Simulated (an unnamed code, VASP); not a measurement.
# NbInO4 at 2 levels of theory: results, times and hardware

The system is a crystal of composition NbInO4. A relaxation of cell and atoms at the r²SCAN+rVV10 level (6 atoms, 6×6×8 k mesh) finished in 82 min in VASP, with 1 MPI rank on an AMD EPYC (Zen 5).

Starting cell: 6 atoms, space group Cmmm, edges of 4.858, 4.858 and 3.135 Å, angles of 90°, 90° and 88.2°, 12.32 Å³ per atom. Relaxation of cell and atoms, run with VASP 6.6.1. Settings: plane waves to 660 eV with PAW (In_d, Nb_sv, O); a 6×6×8 k mesh; no spin polarisation. r²SCAN+rVV10 took 82 min with 1 MPI rank on an AMD EPYC (Zen 5). Result: relaxed volume 12.28 Å³/atom, gap 2.51 eV.

The time of r²SCAN+rVV10 includes a first relaxation with PBE, which took 19 min.

Starting cell: 6 atoms, space group P1, edges of 4.955, 4.869 and 3.098 Å, angles of 89.7°, 92.3° and 89.3°, 12.45 Å³ per atom. Relaxation of cell and atoms, computed with the unnamed code. Settings: plane waves to 420 eV with PAW; a 4×4×6 k mesh; no spin polarisation; PBEsol. Result: relaxed volume 12.42 Å³/atom, gap 2.40 eV.

Each step of the r²SCAN+rVV10 run was launched with `mpirun -np 1 vasp_std > vasp.out`.

Times are wall-clock times, each measured once on a shared host, where other jobs can slow it. The unnamed code was a development build of December 2026. Gaps are read on the k mesh, which can miss the band edges. The results hold for the settings shown, and need not be converged.
